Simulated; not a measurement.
# How long does r²SCAN take for VMo3Se8?

The system is a crystal of composition VMo3Se8. A run at the r²SCAN level (12 atoms, 12×12×2 k mesh) needed 12 min, on 4 threads of an Intel Xeon at 2.7 GHz.

Cell: 12 atoms, space group P-6m2, edges of 3.325, 3.325 and 32.146 Å, angles of 90°, 90° and 120°, 25.65 Å³ per atom. Single points with forces, stress and populations, run with an electronic-structure code. Settings: spin-polarised.

| Method | Basis | k mesh | Gap (eV) | Pressure (GPa) | Largest force (eV/Å) | Net moment (μB) | Wall time | Hardware | Notes |
| --- | --- | --- | --- | --- | --- | --- | --- | --- | --- |
| PBE | PAW, 420 eV | 6×6×1 | 0.21 | 0.0 | 0.011 | 0.98 | 49 s | 4 threads, Arm Neoverse V1 |  |
| r²SCAN | PAW, 500 eV | 12×12×2 | 0.37 | −1.0 | 0.255 | 1.00 | 12 min | 4 threads, Intel Xeon at 2.7 GHz | also bands on a path, DOS and fields on a grid |

No cost ratio is given, since the runs differ in hardware and settings.

The r²SCAN run was launched with `dft run input.yaml --threads 4 --pin off --max-ram 8192MiB --backend cpu --events-out ev --progress --plain --runs-dir out`.

Times are wall-clock times, each measured once on a shared host, where other jobs can slow it. The times of the program are those of a development build of December 2026. With spin, its times can include a search for a lower state. Gaps are read on the k mesh, which can miss the band edges. Some runs may not have reached the lowest state. Results belong to these settings; their convergence is not shown here.
